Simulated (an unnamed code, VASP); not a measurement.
# The cost of calculations on MoTe2

The system is a crystal of composition MoTe2. A run at the HSE06 level (6 atoms, 2×2×4 k mesh) took 1.9 min in the unnamed code, on 4 threads of an Arm Neoverse V2.

Cell: 6 atoms, space group P4_2/mnm, edges of 6.642, 6.642 and 3.627 Å, angles of 90°, 26.67 Å³ per atom. Single points with forces and stress, run with the unnamed code. Settings: no spin polarisation.
- PBE (plane waves to 420 eV with PAW; 4×4×6 mesh; also fields on a grid): 4.9 s on 4 threads of an Arm Neoverse V2; no gap, pressure 0.8 GPa, largest force 0.020 eV/Å
- r²SCAN (plane waves to 500 eV with PAW; 4×4×8 mesh; also bands on a path): 13 s on 2 threads of an AMD EPYC 7R13 (Zen 3); no gap, pressure 0.0 GPa, largest force 0.021 eV/Å
- HSE06 (plane waves to 420 eV with PAW; 2×2×4 mesh): 1.9 min on 4 threads of an Arm Neoverse V2; no gap, pressure −2.1 GPa, largest force 0.111 eV/Å

No ratio to PBE is drawn for r²SCAN or HSE06, since the runs differ in hardware or settings.

Starting cell: 6 atoms, space group P4_2/mnm, edges of 6.661, 6.661 and 3.457 Å, angles of 90°, 25.57 Å³ per atom. Relaxation of cell and atoms, computed with VASP 6.6.1. Settings: plane waves to 550 eV with PAW (Mo_sv, Te); a 4×4×6 k mesh; no spin polarisation; r²SCAN+rVV10. Result: relaxed volume 26.42 Å³/atom, no gap.

r²SCAN+rVV10 includes a first relaxation with PBE.

The HSE06 run was launched with `dft run input.yaml --threads 4 --pin off --max-ram 4608MiB --backend cpu --events-out ev --progress --plain --runs-dir out`.

Each time is the wall time of a single run on a shared host, where other jobs can slow it. The unnamed code was a development build of December 2026, and later builds may differ in speed. The 2×2×4 mesh is coarse, and a denser one would cost more. The results hold for the settings shown, and need not be converged.
